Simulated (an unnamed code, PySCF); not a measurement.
# Timings for C2H10O3Si2: CCSD(T) and more

C2H10O3Si2 (SMILES CO[SiH2]O[SiH2]OC) has 17 atoms, and is taken here as neutral and with spin multiplicity 1. A run at the CCSD(T)/def2-SVP level (156 basis functions) finished in 43 s in the unnamed code, on 4 threads of an Arm Neoverse V2.

Neighbour distances: Si–O 1.62 Å, C–O 1.40 Å, Si–H 1.45 to 1.46 Å, C–H 1.09 Å. NMR calculations, computed with PySCF 2.14.0 (with in-house routines). Settings: density fitting. Hardware for each run: 1 thread of an Intel Xeon Platinum 8259CL (Cascade Lake).

| Method | Basis | Mean C shielding (ppm) | Mean H shielding (ppm) | HOMO–LUMO gap (eV) | Notes |
| --- | --- | --- | --- | --- | --- |
| PBE | def2-SVP (156 functions) | 142.7 | 27.27 | 6.97 | continuum solvent, cyclohexane |
| PBE0 | pcSseg-1 (183 functions) | 134.7 | 27.37 | 9.13 | also field gradients and fields on a grid |

Another geometry was used too. Neighbour distances: Si–O 1.65 to 1.67 Å, C–O 1.41 to 1.42 Å, Si–H 1.48 to 1.49 Å, C–H 1.10 to 1.11 Å. Single points, computed with the unnamed code. Each run used 4 threads of an Arm Neoverse V2.

| Method | Basis | Energy (hartree) | Correlation energy (hartree) | Wall time | Notes |
| --- | --- | --- | --- | --- | --- |
| MP2 | def2-TZVPP (379 functions) | −885.64562 | −1.29839 | 11 s | 15 frozen orbitals |
| CCSD(T) | def2-SVP (156 functions) | −884.87745 | −1.12360 | 43 s | 15 frozen orbitals |

No ratio is drawn from the two times, since the runs differ in settings.

Another geometry was used too. Neighbour distances: Si–O 1.61 to 1.62 Å, C–O 1.39 to 1.40 Å, Si–H 1.45 to 1.47 Å, C–H 1.09 Å. Single point, computed with the unnamed code. Settings: def2-SVP (156 functions); no search from other starts. r²SCAN-D4 took 2.0 s on 4 threads of an Arm Neoverse V2. Result: energy −886.38219 hartree.

The CCSD(T)/def2-SVP run was launched with `dft run input.yaml --threads 4 --pin off --max-ram 7830MiB --events-out events.jsonl --progress --plain --runs-dir runs`.

Times are wall-clock times, each measured once on a shared host, where other jobs can slow it. The times of the unnamed code are those of a development build of December 2026. Unless noted, its times include a search for a lower state from other starts. Results belong to these settings; their convergence is not shown here.
